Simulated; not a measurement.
# How long does HSE06 take for BSi11N16H?

The system is a supercell of composition BSi11N16H with a charge of −1 per cell. A run at the HSE06 level (29 atoms, 1×1×1 shifted k mesh) needed 24 s, on 8 threads of an Arm Neoverse V2, building on an earlier run. Every run below took under a minute.

Cell: 29 atoms, edges of 7.663, 7.663 and 5.852 Å, angles of 90°, 90° and 120°, 10.26 Å³ per atom. Single points with forces, computed with an electronic-structure code. Settings: a 1×1×1 shifted k mesh; spin-polarised; total moment held. Hardware for each run: 8 threads of an Arm Neoverse V2.
- LDA (plane waves to 420 eV with PAW (an earlier set)): 2.5 s; gap 0.87 eV, largest force 0.131 eV/Å, net moment 1.00 μB
- PBE (plane waves to 550 eV with PAW (an earlier set)): 3.5 s; gap 1.12 eV, largest force 0.009 eV/Å, net moment 1.00 μB
- r²SCAN (plane waves to 500 eV with PAW (an earlier set)): 5.9 s; gap 1.80 eV, largest force 0.306 eV/Å, net moment 1.00 μB
- HSE06 (plane waves to 420 eV with PAW (an earlier set); started from an earlier run; also populations, field gradients and analysis of states): 24 s; gap 2.61 eV, largest force 0.288 eV/Å, net moment 1.00 μB

No ratio to PBE is drawn for r²SCAN or HSE06, since the runs differ in settings. The gap is 1.74 eV wider with HSE06 than with LDA.

The HSE06 run was launched with `dft run input.yaml --threads 8 --pin off --max-ram 19783MiB --backend cpu --events-out ev --progress --plain --runs-dir out`.

Each time is the wall time of a single run on a shared host, where other jobs can slow it. The times of the program are those of a development build of December 2026. With spin, its times can include a search for a lower state. Gaps lie between the cell's highest filled and lowest empty level on the k mesh. The 1×1×1 mesh is coarse, and a denser one would cost more. The results hold for the settings shown, and need not be converged.
